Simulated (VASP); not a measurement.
# Timings for NaLaC2O6: PBE and r²SCAN

The system is a crystal of composition NaLaC2O6. A run at the r²SCAN level (20 atoms, 4×3×3 k mesh) took 25 min in VASP, with 1 MPI rank on an Intel Xeon Platinum 8259CL (Cascade Lake).

Cell: 20 atoms, space group Pmc2_1, edges of 5.216, 6.504 and 7.284 Å, angles of 90°, 12.35 Å³ per atom. Single points with forces, stress and field gradients, computed with VASP 6.6.1. Settings: plane waves to 520 eV with PAW (C, La, Na_pv, O); a 4×3×3 k mesh; no spin polarisation.

| Method | Gap (eV) | Pressure (GPa) | Largest force (eV/Å) | Wall time | Hardware |
| --- | --- | --- | --- | --- | --- |
| PBE | 4.03 | 0.1 | 0.052 | 4.2 min | 1 MPI rank, Intel Xeon 6975P-C (Granite Rapids) |
| r²SCAN | 4.71 | −3.5 | 0.374 | 25 min | 1 MPI rank, Intel Xeon Platinum 8259CL (Cascade Lake) |

No cost ratio is given, since the runs differ in hardware and settings. From PBE to r²SCAN the gap goes from 4.03 to 4.71 eV. The time of r²SCAN includes a first step with PBE, which took 5.3 min.

Each step of the r²SCAN run was launched with `mpirun -np 1 vasp_std > vasp.out`.

Times are wall-clock times, each measured once on a host shared with other jobs, which makes it rough. Gaps are read on the k mesh, which can miss the band edges. The results hold for the settings shown, and need not be converged.
